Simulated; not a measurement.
# What r²SCAN and CCSD(T) cost for C6H2O2S

C6H2O2S (SMILES C#Cc1c(S)c(=O)c1=O) has 11 atoms, and is taken here as neutral and with spin multiplicity 1. A run at the CCSD(T)/def2-SVP level (140 basis functions) finished in 25 s, on 4 threads of an Arm Neoverse V2. Every run below took under a minute.

Neighbour distances include: C–S 1.71 Å, C–O 1.19 Å, C–C 1.22 to 1.57 Å, S–H 1.36 Å. Single points, run with an electronic-structure code. Each one ran with 4 threads of an Arm Neoverse V2.
- MP2 (def2-TZVPP, 318 functions; 13 frozen orbitals): 8.7 s; energy −777.19029 hartree, correlation energy −1.52964 hartree
- CCSD(T) (def2-SVP, 140 functions; 13 frozen orbitals): 25 s; energy −776.40486 hartree, correlation energy −1.32499 hartree

No ratio is drawn from the two times, since the runs differ in settings.

Another geometry was used too. Neighbour distances include: C–S 1.71 Å, C–O 1.19 Å, C–C 1.21 to 1.54 Å, S–H 1.34 Å. Single point, run with an electronic-structure code. Settings: def2-SVP (140 functions); no search from other starts. r²SCAN-D4 took 2.0 s on 4 threads of an Arm Neoverse V2. Result: energy −777.72367 hartree.

The CCSD(T)/def2-SVP run was launched with `dft run input.yaml --threads 4 --pin off --max-ram 7830MiB --events-out events.jsonl --progress --plain --runs-dir runs`.

Each time is the wall time of a single run on a host shared with other jobs, which makes it rough. The program was a development build of December 2026, and later builds may differ in speed. Unless noted, its times include a search for a lower state from other starts. Results belong to these settings; their convergence is not shown here.
